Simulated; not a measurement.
# What PBE and PBE0 cost for Li2Si4

Li2Si4 has 6 atoms, and is taken here with a charge of +1 and with spin multiplicity 2. A run at the PBE0-D4/def2-TZVP level (176 basis functions) needed 23 s, on 4 threads of an Arm Neoverse N1, building on an earlier run.

Neighbour distances: Si–Si 2.27 to 2.45 Å, Li–Si 2.44 to 2.50 Å. Single points, run with an electronic-structure code. Settings: def2-TZVP (176 functions); unrestricted; no search from other starts; started from an earlier run. Hardware for each run: 4 threads of an Arm Neoverse N1.

| Method | Energy (hartree) | Wall time |
| --- | --- | --- |
| PBE-D4 | −1172.19452 | 10 s |
| r²SCAN-D4 | −1172.68769 | 35 s |
| PBE0-D4 | −1172.28834 | 23 s |

No ratio to PBE-D4 is drawn for r²SCAN-D4 or PBE0-D4, because of a start from an earlier run.

The PBE0-D4 run was launched with `dft run in.yaml --threads 4 --pin off --events-out ev --progress --plain --max-ram 3916MiB`.

Each time is the wall time of a single run on a host shared with other jobs, which makes it rough. The program was a development build of December 2026, and later builds may differ in speed. Results belong to these settings; their convergence is not shown here.
